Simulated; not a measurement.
# Timings for BSiNH5: PBE, CCSD(T) and more

BSiNH5 has 8 atoms, and is taken here with a charge of −1 and with spin multiplicity 1. A run at the CCSD(T)/def2-TZVPPD level (207 basis functions) finished in 46 s, on 2 threads of an Arm Neoverse V1. Every run below took under a minute.

Neighbour distances: Si–N 1.91 Å, B–N 1.25 Å, Si–H 1.51 to 1.60 Å, B–H 1.18 Å. Single points, computed with an electronic-structure code. Settings: def2-TZVPPD (207 functions). Each one ran with 2 threads of an Arm Neoverse V1.

| Method | Energy (hartree) | Correlation energy (hartree) | HOMO–LUMO gap (eV) | Wall time | Notes |
| --- | --- | --- | --- | --- | --- |
| PBE-D4 | −371.88583 | – | – | 2.2 s |  |
| r²SCAN-D4 | −372.06957 | – | – | 3.9 s |  |
| B3LYP-D4 | −372.19446 | – | – | 3.3 s |  |
| PBE0-D4 | −371.91942 | – | 4.70 | 3.0 s |  |
| ωB97M-V | −372.08130 | – | – | 9.5 s |  |
| CCSD(T) | −371.52438 | −0.53115 | – | 46 s | 7 frozen orbitals |

With matching settings and hardware, r²SCAN-D4 took about 1.8 times as long as PBE-D4, ωB97M-V about 4.4 times and CCSD(T) about 21 times.

The CCSD(T) run was launched with `dft run in.yaml --threads 2 --pin off --events-out ev --progress --plain --max-ram 4352MiB`.

Each time is the wall time of a single run on a host shared with other jobs, which makes it rough. The times of the program are those of a development build of December 2026. Unless noted, its times include a search for a lower state from other starts. The results hold for the settings shown, and need not be converged.
